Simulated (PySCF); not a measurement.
C2HF3S2: results and run times by method

C2HF3S2 (SMILES FC(F)(F)SC=S) has 8 atoms, and is taken here as neutral and with spin multiplicity 1. An NMR calculation at the PBE0/def2-TZVP level (235 basis functions) finished in 31 s in PySCF, on 1 thread of an Intel Xeon Platinum 8581C (Emerald Rapids). Every run below took under a minute.

Neighbour distances: C–S 1.61 to 1.84 Å, C–F 1.32 to 1.33 Å, C–H 1.08 Å. NMR calculations, computed with PySCF 2.14.0 (with in-house routines). Settings: def2-TZVP (235 functions); density fitting. Each one ran with 1 thread of an Intel Xeon Platinum 8581C (Emerald Rapids).

Method  Mean C shielding (ppm)  Mean H shielding (ppm)  HOMO–LUMO gap (eV)  Wall time  Notes
B97-D   3.0                     20.49                   2.41                35 s
PBE0    0.7                     20.22                   4.41                31 s       also field gradients and a triplet excitation

No cost ratio is given, since the runs differ in settings.

Times are wall-clock times, each measured once on a shared host, where other jobs can slow it. Results belong to these settings; their convergence is not shown here.
